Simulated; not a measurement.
# How long does r²SCAN take for V3Re?

The system is a crystal of composition V3Re. A relaxation of cell and atoms at the r²SCAN level (8 atoms, 8×8×8 k mesh) finished in 3.1 min, on 1 thread of a virtual AMD Turin (Zen 5). Every run below took under five minutes.

Starting cell: 8 atoms, space group Pm-3n, edges of 4.795 Å, angles of 90°, 13.78 Å³ per atom. Relaxations of cell and atoms, run with an electronic-structure code. Settings: an 8×8×8 k mesh.

| Method | Basis | Relaxed volume (Å³/atom) | Gap (eV) | Wall time | Hardware | Notes |
| --- | --- | --- | --- | --- | --- | --- |
| PBE | PAW, 420 eV | 13.92 | none | 89 s | 1 thread, Intel Xeon Platinum 8259CL (Cascade Lake) | no spin polarisation |
| r²SCAN | PAW, 500 eV | 13.70 | none | 3.1 min | 1 thread, virtual AMD Turin (Zen 5) | spin-polarised; also populations |

No cost ratio is given, since the runs differ in hardware and settings.

The r²SCAN run was launched with `dft run input.yaml --threads 1 --pin off --max-ram 3072MiB --backend cpu --events-out ev --progress --plain --runs-dir out`.

Each time is the wall time of a single run on a host shared with other jobs, which makes it rough. The times of the program are those of a development build of December 2026. With spin, its times can include a search for a lower state. Some runs may not have reached the lowest state. Results belong to these settings; their convergence is not shown here.
